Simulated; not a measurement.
# How long does r²SCAN take for SO2?

The system is a crystal of composition SO2. A relaxation of cell and atoms at the r²SCAN+rVV10 level (6 atoms, 6×6×8 k mesh) finished in 42 s, on 2 threads of an Arm Neoverse V2. Every run below took under a minute.

Starting cell: 6 atoms, space group P4_2/mnm, edges of 4.713, 4.713 and 2.805 Å, angles of 90°, 10.39 Å³ per atom. Relaxation of cell and atoms, run with an electronic-structure code. Settings: plane waves to 500 eV with PAW; a 6×6×8 k mesh; no spin polarisation. r²SCAN+rVV10 took 42 s on 2 threads of an Arm Neoverse V2. Result: relaxed volume 10.22 Å³/atom, no gap.

Starting cell: 6 atoms, space group P4_2/mnm, edges of 5.386, 5.386 and 3.600 Å, angles of 90°, 17.40 Å³ per atom. Relaxation of cell and atoms, run with an electronic-structure code. Settings: plane waves to 420 eV with PAW; a 4×4×6 k mesh; no spin polarisation. PBEsol took 20 s on 2 threads of an Arm Neoverse V2. Result: relaxed volume 10.39 Å³/atom, no gap.

The r²SCAN+rVV10 run was launched with `dft run input.yaml --threads 2 --pin off --max-ram 2211MiB --backend cpu --events-out ev --progress --plain --runs-dir out`.

Times are wall-clock times, each measured once on a host shared with other jobs, which makes it rough. The times of the program are those of a development build of December 2026. The results hold for the settings shown, and need not be converged.
